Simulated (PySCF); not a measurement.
# Timings for C5H15AsGe: B97-D and PBE0

C5H15AsGe (SMILES CCC[CH2][GeH2][AsH]C) has 22 atoms, and is taken here as neutral and with spin multiplicity 1. An NMR calculation at the PBE0/6-31G* level (164 basis functions) needed 27 s in PySCF, on 1 thread of an Arm Neoverse V2. Every run below took under a minute.

Neighbour distances include: Ge–As 2.40 Å, C–As 1.98 Å, Ge–C 1.99 Å, C–C 1.52 to 1.53 Å. NMR calculation, run with PySCF 2.14.0 (with in-house routines). Settings: 6-31G* (164 functions); density fitting. PBE0 took 27 s on 1 thread of an Arm Neoverse V2. Result: mean C shielding 176.4 ppm, mean H shielding 30.62 ppm, HOMO–LUMO gap 7.20 eV.

Another geometry was used too. Neighbour distances include: Ge–As 2.37 Å, C–As 1.98 Å, Ge–C 1.98 Å, C–C 1.53 Å. Single point, computed with PySCF 2.14.0 (with in-house routines). Settings: pcseg-1 (199 functions); density fitting. B97-D took 33 s on 1 thread of an Arm Neoverse V2. Result: energy −4513.94584 hartree, HOMO–LUMO gap 5.41 eV, dipole 1.01 D.

Times are wall-clock times, each measured once on a shared host, where other jobs can slow it. Results belong to these settings; their convergence is not shown here.
